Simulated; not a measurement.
# CH6BIn at 2 levels of theory: results, times and hardware

CH6BIn has 9 atoms, and is taken here as neutral and with spin multiplicity 1. A run at the CCSD(T)/def2-TZVP level (148 basis functions) finished in 36 s, on 2 threads of an Intel Xeon at 2.5 GHz (Skylake/Cascade Lake).

Neighbour distances include: In–B 2.46 Å, B–C 1.63 Å, In–H 2.16 Å, C–H 1.10 to 1.11 Å. Single points, computed with an electronic-structure code. Settings: core potential. Hardware for each run: 2 threads of an Intel Xeon at 2.5 GHz (Skylake/Cascade Lake).
- PBE0 (def2-TZVPD, 184 functions; also forces): 9.6 s; energy −256.64277 hartree, HOMO–LUMO gap 5.59 eV, dipole 3.07 D
- CCSD(T) (def2-TZVP, 148 functions; 6 frozen orbitals): 36 s; energy −255.90499 hartree, correlation energy −0.63255 hartree

No ratio is drawn from the two times, since the runs differ in settings.

The CCSD(T)/def2-TZVP run was launched with `dft run input.yaml --threads 2 --pin off --max-ram 4350MiB --events-out events.jsonl --progress --plain --runs-dir runs`.

Times are wall-clock times, each measured once on a host shared with other jobs, which makes it rough. The program was a development build of December 2026, and later builds may differ in speed. Unless noted, its times include a search for a lower state from other starts. The results hold for the settings shown, and need not be converged.
